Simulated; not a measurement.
# What PBE and HSE06 cost for GaSi3C3N

The system is a crystal of composition GaSi3C3N. A run at the HSE06 level (8 atoms, 4×6×4 k mesh) needed 4.5 min, on 4 threads of an Intel Xeon at 2.5 GHz (Skylake/Cascade Lake).

Cell: 8 atoms, space group Pm, edges of 5.072, 3.092 and 5.364 Å, angles of 90°, 90.2° and 90°, 10.52 Å³ per atom. Single points with forces, stress and bands on a path, run with an electronic-structure code. Settings: no spin polarisation. Hardware for each run: 4 threads of an Intel Xeon at 2.5 GHz (Skylake/Cascade Lake).

| Method | Basis | k mesh | Gap (eV) | Pressure (GPa) | Largest force (eV/Å) | Wall time | Notes |
| --- | --- | --- | --- | --- | --- | --- | --- |
| PBE | PAW, 420 eV | 6×8×6 | 2.65 | 4.3 | 0.095 | 16 s |  |
| r²SCAN | PAW, 500 eV | 6×8×6 | 3.05 | 0.0 | 0.002 | 26 s | also fields on a grid |
| HSE06 | PAW, 420 eV | 4×6×4 | 3.69 | −0.8 | 0.075 | 4.5 min |  |
| PBE0 | PAW, 420 eV | 4×6×4 | 4.42 | −1.0 | 0.069 | 4.9 min | also fields on a grid |

No ratio to PBE is drawn for r²SCAN, HSE06 or PBE0, since the runs differ in settings.

Starting cell: 8 atoms, space group Pm, edges of 5.106, 3.113 and 5.401 Å, angles of 90°, 90.2° and 90°, 10.73 Å³ per atom. Relaxation of cell and atoms, run with an electronic-structure code. Settings: plane waves to 500 eV with PAW; a 4×8×4 k mesh; no spin polarisation. r²SCAN took 56 s on 4 threads of an Intel Xeon at 2.5 GHz (Skylake/Cascade Lake). Result: relaxed volume 10.52 Å³/atom, gap 3.12 eV.

The HSE06 run was launched with `dft run input.yaml --threads 4 --pin off --max-ram 5529MiB --backend cpu --events-out ev --progress --plain --runs-dir out`.

Times are wall-clock times, each measured once on a host shared with other jobs, which makes it rough. The times of the program are those of a development build of December 2026. Gaps are read on the k mesh, which can miss the band edges. Results belong to these settings; their convergence is not shown here.
